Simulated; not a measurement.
# The cost of calculations on Cu4H4

Cu4H4 has 8 atoms, and is taken here with a charge of +1 and with spin multiplicity 2. A run at the CCSD(T)/def2-SVP level (144 basis functions) took 98 s, on 4 threads of an Arm Neoverse V2, building on an earlier run. Every run below took under five minutes.

Neighbour distances: Cu–Cu 2.37 to 2.48 Å, Cu–H 1.59 to 1.78 Å. Single points, run with an electronic-structure code. Settings: unrestricted; no search from other starts; started from an earlier run. Hardware for each run: 4 threads of an Arm Neoverse V2.

| Method | Basis | Energy (hartree) | Correlation energy (hartree) | Wall time | Notes |
| --- | --- | --- | --- | --- | --- |
| BLYP-D4 | def2-TZVP (204 functions) | −6564.66671 | – | 7.0 s |  |
| PBE-D4 | def2-TZVP (204 functions) | −6563.31283 | – | 7.0 s | also forces |
| r²SCAN-D4 | def2-TZVP (204 functions) | −6564.23774 | – | 16 s |  |
| PBE0-D4 | def2-TZVP (204 functions) | −6563.27955 | – | 12 s |  |
| PBE-QIDH | def2-TZVP (204 functions) | −6562.10781 | – | 24 s | 36 frozen orbitals |
| CCSD(T) | def2-SVP (144 functions) | −6558.13250 | −1.23793 | 98 s | 36 frozen orbitals |

No ratio to PBE-D4/def2-TZVP is drawn for the higher levels, since the runs differ in settings. The T1 diagnostic reaches 0.059, so coupled cluster is less dependable here than usual.

The CCSD(T)/def2-SVP run was launched with `dft run in.yaml --threads 4 --pin off --events-out ev --progress --plain --max-ram 4787MiB`.

Times are wall-clock times, each measured once on a shared host, where other jobs can slow it. The program was a development build of December 2026, and later builds may differ in speed. The results hold for the settings shown, and need not be converged.
